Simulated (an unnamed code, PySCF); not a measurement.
# How long does B3LYP take for C3H6BFO?

C3H6BFO (SMILES C=C(F)OBC) has 12 atoms, and is taken here as neutral and with spin multiplicity 1. An NMR calculation at the B3LYP/pcSseg-2 level (300 basis functions) took 37 s in PySCF, on 1 thread of an Arm Neoverse V2.

Neighbour distances include: C–F 1.32 Å, C–O 1.34 Å, B–O 1.37 Å, C–C 1.33 Å. NMR calculations, run with PySCF 2.14.0 (with in-house routines). Settings: pcSseg-2 (300 functions); density fitting. Each one ran with 1 thread of an Arm Neoverse V2.
- BP86: 55 s; mean C shielding 95.9 ppm, mean H shielding 28.66 ppm, HOMO–LUMO gap 4.46 eV
- PBE: 51 s; mean C shielding 96.0 ppm, mean H shielding 28.59 ppm, HOMO–LUMO gap 4.43 eV
- B3LYP: 37 s; mean C shielding 94.8 ppm, mean H shielding 28.83 ppm, HOMO–LUMO gap 6.13 eV
- B97-2: 55 s; mean C shielding 101.0 ppm, mean H shielding 28.82 ppm, HOMO–LUMO gap 6.30 eV
- PBE0: 46 s; mean C shielding 100.0 ppm, mean H shielding 28.66 ppm, HOMO–LUMO gap 6.56 eV

At the same numerical settings on the same kind of machine, PBE0 took about 0.90 times as long as PBE. A ratio under one can come from fewer iterations or a quieter host.

Another geometry was used too. Neighbour distances include: C–F 1.36 Å, C–O 1.33 Å, B–O 1.35 Å, C–C 1.32 Å. Single point, run with the unnamed code. Settings: def2-SVP (114 functions); no search from other starts. r²SCAN-D4 result: energy −317.45101 hartree.

The r²SCAN-D4/def2-SVP run was launched with `dft run input.yaml --threads 2 --pin off --max-ram 4350MiB --events-out events.jsonl --progress --plain --runs-dir runs`.

Times are wall-clock times, each measured once on a shared host, where other jobs can slow it. The results hold for the settings shown, and need not be converged.
